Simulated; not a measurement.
# The cost of calculations on LaF3

The system is a crystal of composition LaF3. A relaxation of cell and atoms at the r²SCAN+rVV10 level (8 atoms, 6×6×4 k mesh) finished in 97 s, on 2 threads of an AMD EPYC 7R13 (Zen 3). Every run below took under five minutes.

Starting cell: 8 atoms, space group Cmcm, edges of 4.365, 4.365 and 7.320 Å, angles of 90°, 90° and 127°, 13.93 Å³ per atom. Relaxation of cell and atoms, computed with an electronic-structure code. Settings: plane waves to 500 eV with PAW; a 6×6×4 k mesh; no spin polarisation. r²SCAN+rVV10 took 97 s on 2 threads of an AMD EPYC 7R13 (Zen 3). Result: relaxed volume 13.59 Å³/atom, gap 6.83 eV.

Starting cell: 16 atoms, space group P1, edges of 8.877, 4.471 and 7.334 Å, angles of 90.6°, 89.6° and 127.3°, 14.47 Å³ per atom. Relaxation of cell and atoms, computed with an electronic-structure code. Settings: plane waves to 420 eV with PAW; a 4×6×2 k mesh; no spin polarisation. PBEsol took 43 s on one NVIDIA H100 GPU and 2 threads of an AMD EPYC 7R13 (Zen 3). Result: relaxed volume 13.92 Å³/atom, gap 6.24 eV.

The r²SCAN+rVV10 run was launched with `dft run input.yaml --threads 2 --pin off --max-ram 20275MiB --backend cpu --events-out ev --progress --plain --runs-dir out`.

Each time is the wall time of a single run on a host shared with other jobs, which makes it rough. Other jobs may have used the GPU too. The times of the program are those of a development build of December 2026. Gaps are read on the k mesh, which can miss the band edges. The results hold for the settings shown, and need not be converged.
